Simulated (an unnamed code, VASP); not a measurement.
# How long does r²SCAN take for Rb3YBr6?

The system is a crystal of composition Rb3YBr6. A relaxation of cell and atoms at the r²SCAN+rVV10 level (10 atoms, 4×4×4 k mesh) needed 5.5 min in the unnamed code, on 4 threads of an Arm Neoverse V1.

Starting cell: 10 atoms, space group C2, edges of 8.051, 8.051 and 8.220 Å, angles of 100.2°, 100.2° and 117.6°, 44.36 Å³ per atom. Relaxation of cell and atoms, run with the unnamed code. Settings: plane waves to 500 eV with PAW; a 4×4×4 k mesh; no spin polarisation. r²SCAN+rVV10 took 5.5 min on 4 threads of an Arm Neoverse V1. Result: relaxed volume 42.80 Å³/atom, gap 4.99 eV.

The cell is the same as at the start above. Single point with forces and stress, computed with VASP 6.6.1. Settings: plane waves to 500 eV with PAW (Br, Rb_sv, Y_sv); a 4×4×4 k mesh; no spin polarisation; PBEsol. Result: gap 4.54 eV, pressure 0.0 GPa, largest force 0.010 eV/Å.

The r²SCAN+rVV10 run was launched with `dft run input.yaml --threads 4 --pin off --max-ram 4608MiB --backend cpu --events-out ev --progress --plain --runs-dir out`.

Times are wall-clock times, each measured once on a shared host, where other jobs can slow it. The times of the unnamed code are those of a development build of December 2026. Gaps are read on the k mesh, which can miss the band edges. Results belong to these settings; their convergence is not shown here.
